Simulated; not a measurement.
# How long does r²SCAN take for Zr2Co2In?

The system is a crystal of composition Zr2Co2In. A run at the r²SCAN level (10 atoms, 6×6×10 k mesh) needed 12 min, on 2 threads of an Arm Neoverse N1.

Cell: 10 atoms, space group P4/mbm, edges of 7.205, 7.205 and 3.365 Å, angles of 90°, 17.47 Å³ per atom. Single points with forces, stress and populations, computed with an electronic-structure code. Settings: spin-polarised.

| Method | Basis | k mesh | Gap (eV) | Pressure (GPa) | Largest force (eV/Å) | Net moment (μB) | Wall time | Hardware | Notes |
| --- | --- | --- | --- | --- | --- | --- | --- | --- | --- |
| PBE | PAW, 420 eV | 4×4×6 | none | −1.6 | 0.353 | 1.63 | 2.0 min | 1 thread, AMD EPYC 7R43 (Zen 3) |  |
| r²SCAN | PAW, 500 eV | 6×6×10 | none | 0.0 | 0.012 | 3.64 | 12 min | 2 threads, Arm Neoverse N1 | also Bader charges and fields on a grid |

No cost ratio is given, since the runs differ in hardware and settings.

The r²SCAN run was launched with `dft run input.yaml --threads 2 --pin off --max-ram 4096MiB --backend cpu --events-out ev --progress --plain --runs-dir out`.

Times are wall-clock times, each measured once on a host shared with other jobs, which makes it rough. The program was a development build of December 2026, and later builds may differ in speed. With spin, its times can include a search for a lower state. Some runs may not have reached the lowest state. Results belong to these settings; their convergence is not shown here.
